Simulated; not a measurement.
# C3H3BBrNS: results and run times by method

C3H3BBrNS (SMILES Bc1csc(Br)n1) has 10 atoms, and is taken here as neutral and with spin multiplicity 1. A run at the CCSD(T)/def2-SVP level (135 basis functions) needed 13 s, on 2 threads of an Intel Xeon 6975P-C (Granite Rapids).

Neighbour distances include: C–Br 1.88 Å, C–S 1.72 to 1.77 Å, C–N 1.28 to 1.40 Å, C–C 1.39 Å. Single points, computed with an electronic-structure code. Hardware for each run: 2 threads of an Intel Xeon 6975P-C (Granite Rapids).

| Method | Basis | Energy (hartree) | Correlation energy (hartree) | Wall time | Notes |
| --- | --- | --- | --- | --- | --- |
| MP2 | def2-TZVPP (287 functions) | −3165.68702 | −1.21342 | 12 s | 19 frozen orbitals |
| CCSD(T) | def2-SVP (135 functions) | −3164.86164 | −1.06560 | 13 s | 19 frozen orbitals |

No cost ratio is given, since the runs differ in settings.

Another geometry was used too. Neighbour distances include: C–Br 1.86 Å, C–S 1.71 to 1.77 Å, C–N 1.27 to 1.37 Å, C–C 1.38 Å. Single point, run with an electronic-structure code. Settings: def2-SVP (135 functions); no search from other starts. r²SCAN-D4 took 2.0 s on 2 threads of an Intel Xeon 6975P-C (Granite Rapids). Result: energy −3167.31262 hartree, HOMO–LUMO gap 3.76 eV.

The CCSD(T)/def2-SVP run was launched with `dft run input.yaml --threads 2 --pin off --max-ram 5220MiB --events-out events.jsonl --progress --plain --runs-dir runs`.

Each time is the wall time of a single run on a shared host, where other jobs can slow it. The program was a development build of December 2026, and later builds may differ in speed. Unless noted, its times include a search for a lower state from other starts. Results belong to these settings; their convergence is not shown here.
